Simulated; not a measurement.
# VSi15C16 at 3 levels of theory: results, times and hardware

The system is a supercell of composition VSi15C16 with a charge of −1 per cell. A run at the HSE06 level (32 atoms, 1×1×1 shifted k mesh) finished in 24 s, on one NVIDIA H100 GPU and 2 threads of an AMD EPYC 7R13 (Zen 3), building on an earlier run. Every run below took under a minute.

Cell: 32 atoms, edges of 7.586 Å, angles of 109.5°, 10.50 Å³ per atom. Single points with forces, computed with an electronic-structure code. Settings: a 1×1×1 shifted k mesh; spin-polarised; total moment held. Each one ran with one NVIDIA H100 GPU and 2 threads of an AMD EPYC 7R13 (Zen 3).

| Method | Basis | Gap (eV) | Largest force (eV/Å) | Net moment (μB) | Wall time | Notes |
| --- | --- | --- | --- | --- | --- | --- |
| PBE | PAW (an earlier set), 550 eV | 1.14 | 0.004 | 2.00 | 3.4 s |  |
| r²SCAN | PAW (an earlier set), 500 eV | 1.69 | 0.274 | 2.00 | 2.5 s |  |
| HSE06 | PAW (an earlier set), 420 eV | – | 0.352 | – | 24 s | started from an earlier run; also populations, field gradients and analysis of states |

No ratio to PBE is drawn for r²SCAN or HSE06, since the runs differ in settings. At one k point in this cell, the results of HSE06 may be off.

Times are wall-clock times, each measured once on a host shared with other jobs, which makes it rough. Other jobs may have used the GPU too. The program was a development build of December 2026, and later builds may differ in speed. With spin, its times can include a search for a lower state. Gaps lie between the cell's highest filled and lowest empty level on the k mesh. The 1×1×1 mesh is coarse, and a denser one would cost more. Some runs may not have reached the lowest state. The results hold for the settings shown, and need not be converged.
